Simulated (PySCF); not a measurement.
# The cost of calculations on GdCl4

GdCl4 has 5 atoms, and is taken here with a charge of −1 and with spin multiplicity 1. A run at the B3LYP level (105 basis functions) finished in 5.0 s in PySCF, on 2 threads of an Arm Neoverse V2, building on an earlier run.

Neighbour distances: Gd–Cl 2.56 Å. Single points with forces, computed with PySCF 2.14.0. Settings: Gd lcecp-1-SVP with ECP53, Cl def2-SVP (105 functions); density fitting; 7 f electrons in the core, outside the multiplicity; started from an earlier run. Each one ran with 2 threads of an Arm Neoverse V2.
- revPBE: 4.4 s; energy −1876.27746 hartree, HOMO–LUMO gap 5.94 eV
- M06-L: 6.4 s; energy −1876.61952 hartree, HOMO–LUMO gap 6.60 eV
- r²SCAN: 5.4 s; energy −1876.50148 hartree, HOMO–LUMO gap 6.64 eV
- B3LYP: 5.0 s; energy −1876.66256 hartree, HOMO–LUMO gap 7.27 eV
- CAM-B3LYP: 7.1 s; energy −1876.61035 hartree, HOMO–LUMO gap 9.73 eV

No ratio to revPBE is drawn for the higher levels, because of a start from an earlier run.

The B3LYP run was launched with `OMP_NUM_THREADS=2 python run.py`.

Each time is the wall time of a single run on a shared host, where other jobs can slow it. Results belong to these settings; their convergence is not shown here.
